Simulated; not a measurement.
# The cost of calculations on C7H8OSi

C7H8OSi (SMILES c1ccc2c(c1)CO[SiH2]2) has 17 atoms, and is taken here as neutral and with spin multiplicity 1. A run at the CCSD(T)/def2-SVP level (170 basis functions) needed 22 s, on 8 threads of an Intel Xeon Platinum 8488C (Sapphire Rapids). Every run below took under a minute.

Neighbour distances include: Si–O 1.68 Å, Si–C 1.87 Å, C–O 1.41 Å, C–C 1.39 to 1.51 Å. Single points, run with an electronic-structure code. Hardware for each run: 8 threads of an Intel Xeon Platinum 8488C (Sapphire Rapids).

| Method | Basis | Energy (hartree) | Correlation energy (hartree) | HOMO–LUMO gap (eV) | Dipole (D) | Wall time | Notes |
| --- | --- | --- | --- | --- | --- | --- | --- |
| PBE0 | def2-SVPD (251 functions) | −635.46107 | – | 6.45 | 1.80 | 4.2 s | also forces |
| MP2 | def2-TZVPP (402 functions) | −635.16371 | −1.45225 | – | – | 7.8 s | 13 frozen orbitals |
| CCSD(T) | def2-SVP (170 functions) | −634.51113 | −1.29033 | – | – | 22 s | 13 frozen orbitals |

No ratio to PBE0/def2-SVPD is drawn for MP2/def2-TZVPP or CCSD(T)/def2-SVP, since the runs differ in settings.

Another geometry was used too. Neighbour distances include: Si–O 1.64 Å, Si–C 1.88 Å, C–O 1.41 Å, C–C 1.38 to 1.50 Å. Single point, computed with an electronic-structure code. Settings: def2-SVP (170 functions); no search from other starts. r²SCAN-D4 took 1.2 s on 8 threads of an Intel Xeon Platinum 8488C (Sapphire Rapids). Result: energy −635.73832 hartree, HOMO–LUMO gap 5.00 eV.

The CCSD(T)/def2-SVP run was launched with `dft run input.yaml --threads 8 --pin off --max-ram 13920MiB --events-out events.jsonl --progress --plain --runs-dir runs`.

Times are wall-clock times, each measured once on a host shared with other jobs, which makes it rough. The times of the program are those of a development build of December 2026. Unless noted, its times include a search for a lower state from other starts. The results hold for the settings shown, and need not be converged.
